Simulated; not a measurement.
# COTeZn: results and run times by method

COTeZn has 4 atoms, and is taken here as neutral and with spin multiplicity 1. A run at the r²SCAN-D4/def2-SVP level (85 basis functions) finished in 2.0 s, on 2 threads of an Arm Neoverse V1.

Neighbour distances: Zn–Te 2.40 Å, C–Te 2.59 Å, Zn–O 2.18 Å, C–O 1.17 Å. Single points, run with an electronic-structure code. Each run used 2 threads of an Arm Neoverse V1.

| Method | Basis | Energy (hartree) | Wall time | Notes |
| --- | --- | --- | --- | --- |
| r²SCAN-D4 | def2-SVP (85 functions) | −2160.37618 | 2.0 s | no search from other starts; core potential |
| HF | STO-3G (55 functions) | −8415.64075 | 4.5 s |  |

No cost ratio is given, since the runs differ in settings.

The r²SCAN-D4/def2-SVP run was launched with `dft run input.yaml --threads 2 --pin off --max-ram 4350MiB --events-out events.jsonl --progress --plain --runs-dir runs`.

Times are wall-clock times, each measured once on a shared host, where other jobs can slow it. The times of the program are those of a development build of December 2026. Unless noted, its times include a search for a lower state from other starts. Results belong to these settings; their convergence is not shown here.
